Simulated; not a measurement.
# C2H4MgO: results and run times by method

C2H4MgO (SMILES C=C=[O+][MgH2-]) has 8 atoms, and is taken here as neutral and with spin multiplicity 1. A run at the r²SCAN-D4/def2-SVP level (80 basis functions) needed 1.1 s, on 1 thread of an Intel Xeon 6975P-C (Granite Rapids). Every run below took under ten seconds.

Neighbour distances include: Mg–O 2.13 Å, C–O 1.17 Å, C–C 1.29 Å, Mg–H 1.62 to 1.65 Å. Single points, computed with an electronic-structure code. Each one ran with 1 thread of an Intel Xeon 6975P-C (Granite Rapids).
- r²SCAN-D4 (def2-SVP, 80 functions; no search from other starts): 1.1 s; energy −353.54390 hartree
- HF (STO-3G, 28 functions): 0.12 s; energy −347.95775 hartree

No cost ratio is given, since the runs differ in settings.

The r²SCAN-D4/def2-SVP run was launched with `dft run input.yaml --threads 1 --pin off --max-ram 2610MiB --events-out events.jsonl --progress --plain --runs-dir runs`.

Each time is the wall time of a single run on a host shared with other jobs, which makes it rough. The times of the program are those of a development build of December 2026. Unless noted, its times include a search for a lower state from other starts. Results belong to these settings; their convergence is not shown here.
